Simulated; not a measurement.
# What r²SCAN and CCSD(T) cost for CH10NPSi3

CH10NPSi3 (SMILES N[SiH]1[SiH2]C[SiH2]P1) has 16 atoms, and is taken here as neutral and with spin multiplicity 1. A run at the CCSD(T)/def2-SVP level (150 basis functions) needed 20 s, on 4 threads of an Arm Neoverse V1. Every run below took under a minute.

Neighbour distances include: Si–P 2.29 to 2.31 Å, Si–Si 2.35 Å, Si–N 1.75 Å, Si–C 1.90 Å. Single points, run with an electronic-structure code. Hardware for each run: 4 threads of an Arm Neoverse V1.
- MP2 (def2-TZVPP, 370 functions; 22 frozen orbitals): 11 s; energy −1306.72755 hartree, correlation energy −0.90978 hartree
- CCSD(T) (def2-SVP, 150 functions; 22 frozen orbitals): 20 s; energy −1306.11309 hartree, correlation energy −0.83554 hartree

No ratio is drawn from the two times, since the runs differ in settings.

Another geometry was used too. Neighbour distances include: Si–P 2.24 to 2.26 Å, Si–Si 2.32 Å, Si–N 1.73 Å, Si–C 1.91 Å. Single point, computed with an electronic-structure code. Settings: def2-SVP (150 functions); no search from other starts. r²SCAN-D4 took 2.4 s on 4 threads of an Arm Neoverse V1. Result: energy −1308.14987 hartree.

The CCSD(T)/def2-SVP run was launched with `dft run input.yaml --threads 4 --pin off --max-ram 7830MiB --events-out events.jsonl --progress --plain --runs-dir runs`.

Each time is the wall time of a single run on a host shared with other jobs, which makes it rough. The program was a development build of December 2026, and later builds may differ in speed. Unless noted, its times include a search for a lower state from other starts. Results belong to these settings; their convergence is not shown here.
